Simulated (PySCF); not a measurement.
# C2N2S2Yb: results and run times by method

C2N2S2Yb has 7 atoms, and is taken here as neutral and with spin multiplicity 1. A run at the r²SCAN level (173 basis functions) took 51 s in PySCF, on 4 threads of an Intel Xeon at 2.5 GHz (Skylake/Cascade Lake), building on an earlier run. Every run below took under a minute.

Neighbour distances: Yb–N 2.29 Å, C–S 1.59 Å, C–N 1.20 Å. Single points with forces, computed with PySCF 2.14.0. Settings: Yb lcecp-0-SVP with ECP60, N def2-SVP, C def2-SVP, S def2-SVP (123 functions); density fitting; 14 f electrons in the core, outside the multiplicity; started from an earlier run. Each run used 2 threads of an Arm Neoverse V1.

| Method | Energy (hartree) | HOMO–LUMO gap (eV) | Dipole (D) | Wall time |
| --- | --- | --- | --- | --- |
| BLYP | −1014.74419 | 1.78 | 1.18 | 7.8 s |
| HF | −1012.01045 | 8.23 | 1.38 | 4.4 s |

No cost ratio is given, because of a start from an earlier run.

Another geometry was used too. Neighbour distances: Yb–N 2.21 Å, C–S 1.59 Å, C–N 1.20 Å. Single point with forces, run with PySCF 2.14.0. Settings: Yb def2-SVP with ECP28, N def2-SVP, C def2-SVP, S def2-SVP (173 functions); density fitting; started from an earlier run. r²SCAN took 51 s on 4 threads of an Intel Xeon at 2.5 GHz (Skylake/Cascade Lake). Result: energy −2140.40041 hartree, HOMO–LUMO gap 1.00 eV, dipole 7.31 D.

The r²SCAN run was launched with `OMP_NUM_THREADS=4 python run.py`.

Each time is the wall time of a single run on a host shared with other jobs, which makes it rough. Results belong to these settings; their convergence is not shown here.
